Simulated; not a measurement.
# How long does r²SCAN take for C4H6F3NO?

C4H6F3NO (SMILES CN=C(C)OC(F)(F)F) has 15 atoms, and is taken here as neutral and with spin multiplicity 1. A run at the r²SCAN-D4/def2-SVP level (156 basis functions) took 2.4 s, on 4 threads of an Arm Neoverse V1.

Neighbour distances include: C–F 1.33 to 1.35 Å, C–O 1.31 to 1.44 Å, C–N 1.24 to 1.43 Å, C–C 1.48 Å. Single points, computed with an electronic-structure code. Hardware for each run: 4 threads of an Arm Neoverse V1.

| Method | Basis | Energy (hartree) | Wall time | Notes |
| --- | --- | --- | --- | --- |
| r²SCAN-D4 | def2-SVP (156 functions) | −584.81959 | 2.4 s | no search from other starts |
| HF | STO-3G (51 functions) | −574.80251 | 0.24 s |  |

No ratio is drawn from the two times, since the runs differ in settings.

The r²SCAN-D4/def2-SVP run was launched with `dft run input.yaml --threads 4 --pin off --max-ram 7830MiB --events-out events.jsonl --progress --plain --runs-dir runs`.

Each time is the wall time of a single run on a shared host, where other jobs can slow it. The times of the program are those of a development build of December 2026. Unless noted, its times include a search for a lower state from other starts. Results belong to these settings; their convergence is not shown here.
